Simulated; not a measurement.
# LaF3: results and run times by method

The system is a crystal of composition LaF3. A relaxation of cell and atoms at the r²SCAN+rVV10 level (8 atoms, 4×4×6 k mesh) took 2.1 min, on 2 threads of an AMD EPYC 7R13 (Zen 3). Every run below took under five minutes.

Starting cell: 8 atoms, space group Immm, edges of 6.870, 6.870 and 4.168 Å, angles of 107.6°, 107.6° and 115.8°, 18.19 Å³ per atom. Relaxation of cell and atoms, run with an electronic-structure code. Settings: plane waves to 500 eV with PAW; a 4×4×6 k mesh; no spin polarisation. r²SCAN+rVV10 took 2.1 min on 2 threads of an AMD EPYC 7R13 (Zen 3). Result: relaxed volume 18.22 Å³/atom, gap 7.06 eV.

Starting cell: 8 atoms, space group C2/m, edges of 5.004, 5.004 and 5.289 Å, angles of 98.8°, 98.8° and 120°, 13.66 Å³ per atom. Relaxation of cell and atoms, run with an electronic-structure code. Settings: plane waves to 420 eV with PAW; a 6×6×4 k mesh; no spin polarisation. PBEsol took 3.2 min on 2 threads of an AMD EPYC 7R13 (Zen 3). Result: relaxed volume 18.19 Å³/atom, gap 6.40 eV.

The r²SCAN+rVV10 run was launched with `dft run input.yaml --threads 2 --pin off --max-ram 29491MiB --backend cpu --events-out ev --progress --plain --runs-dir out`.

Each time is the wall time of a single run on a shared host, where other jobs can slow it. The times of the program are those of a development build of December 2026. Gaps are read on the k mesh, which can miss the band edges. The results hold for the settings shown, and need not be converged.
